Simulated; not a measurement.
# Os2O4 at 8 levels of theory: results, times and hardware

Os2O4 has 6 atoms, and is taken here as neutral and with spin multiplicity 1. A run at the CCSD(T)/def2-SVP level (120 basis functions) finished in 66 s, on 4 threads of an Arm Neoverse V2, building on an earlier run.

Neighbour distances: Os–Os 2.29 Å, Os–O 1.71 to 2.16 Å, O–O 1.43 Å. Single points, run with an electronic-structure code. Settings: no search from other starts; core potential; started from an earlier run. Each run used 4 threads of an Arm Neoverse V2.

| Method | Basis | Energy (hartree) | Correlation energy (hartree) | HOMO–LUMO gap (eV) | Dipole (D) | Wall time | Notes |
| --- | --- | --- | --- | --- | --- | --- | --- |
| PBE-D4 | def2-TZVP (204 functions) | −482.18150 | – | 0.62 | 2.63 | 2.3 s | also forces |
| B97M-V | def2-TZVP (204 functions) | −482.20439 | – | 1.21 | – | 9.0 s |  |
| r²SCAN-D4 | def2-TZVP (204 functions) | −482.28736 | – | 0.94 | – | 4.3 s |  |
| HSE06-D4 | def2-TZVP (204 functions) | −481.94608 | – | 2.03 | – | 4.9 s |  |
| PBE0-D4 | def2-TZVP (204 functions) | −481.95698 | – | 2.78 | – | 4.0 s |  |
| PBE-QIDH | def2-TZVP (204 functions) | −481.59382 | – | – | – | 7.5 s | 4 frozen orbitals |
| MP2 | def2-TZVP (204 functions) | −480.97839 | −1.98079 | – | – | 16 s | 4 frozen orbitals |
| CCSD(T) | def2-SVP (120 functions) | −480.24352 | −1.67911 | – | – | 66 s | 4 frozen orbitals |

No ratio to PBE-D4/def2-TZVP is drawn for the higher levels, since the runs differ in settings. The T1 diagnostic reaches 0.088, so coupled cluster is less dependable here than usual.

The CCSD(T)/def2-SVP run was launched with `dft run in.yaml --threads 4 --pin off --events-out ev --progress --plain --max-ram 4787MiB`.

Times are wall-clock times, each measured once on a shared host, where other jobs can slow it. The times of the program are those of a development build of December 2026. The results hold for the settings shown, and need not be converged.
